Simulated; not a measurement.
# C4H7F3OSi: results and run times by method

C4H7F3OSi (SMILES C[SiH](C=O)CC(F)(F)F) has 16 atoms, and is taken here as neutral and with spin multiplicity 1. A run at the CCSD(T)/def2-SVP level (165 basis functions) took 4.1 min, on 2 threads of an Intel Xeon at 2.5 GHz (Skylake/Cascade Lake). Every run below took under five minutes.

Neighbour distances include: Si–C 1.87 to 1.93 Å, C–F 1.34 to 1.35 Å, C–O 1.21 Å, C–C 1.51 Å. Single points, run with an electronic-structure code. Each one ran with 2 threads of an Intel Xeon at 2.5 GHz (Skylake/Cascade Lake).
- MP2 (def2-TZVPP, 388 functions; 13 frozen orbitals): 71 s; energy −819.66385 hartree, correlation energy −1.75275 hartree
- CCSD(T) (def2-SVP, 165 functions; 13 frozen orbitals): 4.1 min; energy −818.63390 hartree, correlation energy −1.46693 hartree

No cost ratio is given, since the runs differ in settings.

Another geometry was used too. Neighbour distances include: Si–C 1.89 to 1.93 Å, C–F 1.34 to 1.35 Å, C–O 1.20 Å, C–C 1.50 Å. Single point, run with an electronic-structure code. Settings: def2-SVP (165 functions); no search from other starts. r²SCAN-D4 took 6.6 s on 2 threads of an Intel Xeon at 2.5 GHz (Skylake/Cascade Lake). Result: energy −820.12207 hartree, HOMO–LUMO gap 3.31 eV.

The CCSD(T)/def2-SVP run was launched with `dft run input.yaml --threads 2 --pin off --max-ram 5220MiB --events-out events.jsonl --progress --plain --runs-dir runs`.

Each time is the wall time of a single run on a host shared with other jobs, which makes it rough. The times of the program are those of a development build of December 2026. Unless noted, its times include a search for a lower state from other starts. The results hold for the settings shown, and need not be converged.
